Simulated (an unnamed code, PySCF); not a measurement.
How long does CCSD(T) take for C3H11BO?

C3H11BO (SMILES C[B-](C)(C)[OH2+]) has 16 atoms, and is taken here as neutral and with spin multiplicity 1. A run at the CCSD(T)/def2-TZVPP level (309 basis functions) took 19 min in the unnamed code, on 4 threads of an Arm Neoverse V1.

Neighbour distances: B–O 1.83 Å, B–C 1.60 Å, O–H 0.96 Å, C–H 1.09 to 1.10 Å. Single points, run with the unnamed code. Each run used 4 threads of an Arm Neoverse V1.

Method      Basis                        Energy (hartree)  Correlation energy (hartree)  HOMO–LUMO gap (eV)  Dipole (D)  Wall time  Notes
LDA         def2-TZVPP (309 functions)   −219.12574        –                             5.40                –           1.8 s
revPBE-D4   def2-TZVPP (309 functions)   −221.08288        –                             5.49                –           2.8 s
B97M-V      def2-TZVPP (309 functions)   −221.11720        –                             6.06                –           11 s
r²SCAN-D4   def2-TZVPP (309 functions)   −220.99326        –                             6.42                3.26        6.5 s      also forces
HSE06-D4    def2-TZVPP (309 functions)   −220.84753        –                             6.93                –           4.4 s
PBE0-D4     def2-TZVPP (309 functions)   −220.86188        –                             7.70                –           4.0 s
r²SCANh-D4  def2-TZVPP (309 functions)   −220.98523        –                             7.19                –           7.0 s
PBE-QIDH    def2-TZVPP (309 functions)   −220.82808        –                             –                   –           8.0 s      5 frozen orbitals
MP2         aug-pcseg-2 (483 functions)  −220.56044        −0.91575                      –                   –           20 s       5 frozen orbitals; density fitting; also forces
RPA@PBE     def2-TZVPP (309 functions)   −221.14361        −1.53599                      –                   –           8.5 s      5 frozen orbitals
CCSD(T)     def2-TZVPP (309 functions)   −220.66153        −1.00658                      –                   –           19 min     5 frozen orbitals

At the same numerical settings on the same kind of machine, PBE-QIDH/def2-TZVPP took about 4.6 times as long as LDA/def2-TZVPP, RPA@PBE/def2-TZVPP about 4.9 times and CCSD(T)/def2-TZVPP about 650 times. No ratio to LDA/def2-TZVPP is drawn for r²SCAN-D4/def2-TZVPP or MP2/aug-pcseg-2, since the runs differ in settings.

Neighbour distances: B–O 1.83 Å, B–C 1.60 Å, O–H 0.96 Å, C–H 1.09 to 1.10 Å. Single points, run with PySCF 2.14.0. Settings: density fitting. Each one ran with 2 threads of an AMD EPYC 9R45 (Zen 5).

Method     Basis                       Energy (hartree)  Correlation energy (hartree)  HOMO–LUMO gap (eV)  Dipole (D)  Notes
PBE-D4     def2-TZVPP (309 functions)  −220.82728        –                             5.45                3.22
r²SCAN-D4  def2-TZVPP (309 functions)  −220.99338        –                             6.42                3.26
ωB97M-V    def2-TZVPP (309 functions)  −221.00214        –                             11.48               3.27
B2PLYP     def2-TZVPP (309 functions)  −220.92473        –                             –                   –           5 frozen orbitals
MP2        def2-TZVPP (309 functions)  −220.57170        −0.91678                      –                   –           5 frozen orbitals
CCSD(T)    def2-TZVP (221 functions)   −220.62839        −0.97926                      –                   –           5 frozen orbitals

The CCSD(T)/def2-TZVPP run was launched with:
    dft run in.yaml --threads 4 --pin off --events-out ev --progress --plain --max-ram 10444MiB

Each time is the wall time of a single run on a host shared with other jobs, which makes it rough. The unnamed code was a development build of December 2026, and later builds may differ in speed. Unless noted, its times include a search for a lower state from other starts. The results hold for the settings shown, and need not be converged.
